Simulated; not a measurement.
# What PBE and CCSD(T) cost for C2H7FOSi

C2H7FOSi (SMILES C[SiH](F)CO) has 12 atoms, and is taken here as neutral and with spin multiplicity 1. A run at the CCSD(T)/def2-TZVPP level (264 basis functions) finished in 3.6 min, on 4 threads of an Arm Neoverse V1. Every run below took under five minutes.

Neighbour distances include: Si–F 1.61 Å, Si–C 1.86 to 1.88 Å, C–O 1.42 Å, Si–H 1.49 Å. Single points, run with an electronic-structure code. Each run used 4 threads of an Arm Neoverse V1.

| Method | Basis | Energy (hartree) | Correlation energy (hartree) | HOMO–LUMO gap (eV) | Dipole (D) | Wall time | Notes |
| --- | --- | --- | --- | --- | --- | --- | --- |
| PBE-D4 | def2-TZVPP (264 functions) | −544.73984 | – | 5.54 | 2.00 | 2.6 s | also forces |
| r²SCAN-D4 | def2-TZVPP (264 functions) | −545.02166 | – | 6.32 | 2.07 | 4.9 s | also forces |
| B3LYP-D4 | def2-TZVPP (264 functions) | −545.21544 | – | 7.51 | 2.12 | 4.6 s | also forces |
| PBE0-D4 | def2-TZVPP (264 functions) | −544.78298 | – | 8.01 | – | 3.0 s |  |
| ωB97X-V | def2-TZVPP (264 functions) | −545.04725 | – | 12.48 | – | 8.0 s |  |
| B2PLYP | def2-TZVPP (264 functions) | −544.87615 | – | – | – | 5.5 s | 9 frozen orbitals |
| MP2 | def2-QZVPP (508 functions) | −544.29993 | −1.04054 | – | – | 25 s | 9 frozen orbitals |
| CCSD(T) | def2-TZVPP (264 functions) | −544.27625 | −1.03836 | – | – | 3.6 min | 9 frozen orbitals |

At the same numerical settings on the same kind of machine, r²SCAN-D4/def2-TZVPP took about 1.9 times as long as PBE-D4/def2-TZVPP, and B3LYP-D4/def2-TZVPP about 1.8 times. No ratio to PBE-D4/def2-TZVPP is drawn for the other higher levels, since the runs differ in settings.

The CCSD(T)/def2-TZVPP run was launched with `dft run in.yaml --threads 4 --pin off --events-out ev --progress --plain --max-ram 10444MiB`.

Times are wall-clock times, each measured once on a shared host, where other jobs can slow it. The program was a development build of December 2026, and later builds may differ in speed. Unless noted, its times include a search for a lower state from other starts. The results hold for the settings shown, and need not be converged.
